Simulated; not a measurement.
The cost of calculations on CH4BO

CH4BO has 7 atoms, and is taken here with a charge of −1 and with spin multiplicity 1. A run at the MP2/def2-TZVPP level (149 basis functions) needed 2.5 s, on 1 thread of an Arm Neoverse V1.

Neighbour distances: C–O 1.39 Å, B–O 1.43 Å, C–H 1.11 Å, B–H 1.32 Å. Single points, run with an electronic-structure code. Settings: def2-TZVPP (149 functions). Hardware for each run: 1 thread of an Arm Neoverse V1.

Method   Energy (hartree)  Correlation energy (hartree)  Wall time  Notes
PBE      −140.39547        –                             2.5 s
r²SCAN   −140.49053        –                             4.8 s
HF       −139.70695        –                             1.2 s
B3LYP    −140.58841        –                             3.3 s
PBE0-D4  −140.40700        –                             2.8 s
ωB97M-V  −140.51285        –                             9.6 s
MP2      −140.23560        −0.52865                      2.5 s      3 frozen orbitals

At the same numerical settings on the same kind of machine, r²SCAN took about 1.9 times as long as PBE, ωB97M-V about 3.8 times and MP2 about as long.

The MP2 run was launched with:
    dft run input.yaml --threads 1 --pin off --max-ram 3480MiB --events-out events.jsonl --progress --plain --runs-dir runs

Each time is the wall time of a single run on a shared host, where other jobs can slow it. The program was a development build of December 2026, and later builds may differ in speed. Unless noted, its times include a search for a lower state from other starts. The results hold for the settings shown, and need not be converged.
